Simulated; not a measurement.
# The cost of calculations on C3H9O3Sc

C3H9O3Sc has 16 atoms, and is taken here with a charge of +1 and with spin multiplicity 2. A run at the CCSD(T)/def2-TZVPP level (376 basis functions) needed 5.3 min, on one NVIDIA H100 GPU and 2 threads of an AMD EPYC 7R13 (Zen 3). Every run below took under ten minutes.

Neighbour distances: Sc–O 1.87 Å, C–O 1.38 Å, C–H 1.10 Å. Single points, computed with an electronic-structure code. Settings: unrestricted. Hardware for each run: one NVIDIA H100 GPU and 2 threads of an AMD EPYC 7R13 (Zen 3).

| Method | Basis | Energy (hartree) | Correlation energy (hartree) | Wall time | Notes |
| --- | --- | --- | --- | --- | --- |
| PBE-D4 | def2-TZVPP (376 functions) | −1105.50294 | – | 20 s |  |
| r²SCAN-D4 | def2-TZVPP (376 functions) | −1105.89606 | – | 15 s |  |
| B3LYP-D4 | def2-TZVPP (376 functions) | −1106.14346 | – | 12 s |  |
| PBE0-D4 | def2-TZVPP (376 functions) | −1105.52001 | – | 10 s |  |
| ωB97M-V | def2-TZVPP (376 functions) | −1105.88531 | – | 19 s |  |
| B2PLYP | def2-TZVPP (376 functions) | −1105.67027 | – | 35 s | 11 frozen orbitals |
| MP2 | def2-QZVPP (705 functions) | −1104.83806 | −1.60951 | 49 s | 11 frozen orbitals |
| CCSD(T) | def2-TZVPP (376 functions) | −1104.80750 | −1.60941 | 5.3 min | 11 frozen orbitals |

No ratio to PBE-D4/def2-TZVPP is drawn for the higher levels, because of different settings or searches for a lower state. The T1 diagnostic reaches 0.047, so coupled cluster is less dependable here than usual.

The CCSD(T)/def2-TZVPP run was launched with `dft run in.yaml --threads 2 --pin off --events-out ev --progress --plain --max-ram 32768MiB --backend cuda --devices 0, --max-vram 18GiB`.

Each time is the wall time of a single run on a shared host, where other jobs can slow it. Other jobs may have used the GPU too. The times of the program are those of a development build of December 2026. Unless noted, its times include a search for a lower state from other starts. The results hold for the settings shown, and need not be converged.
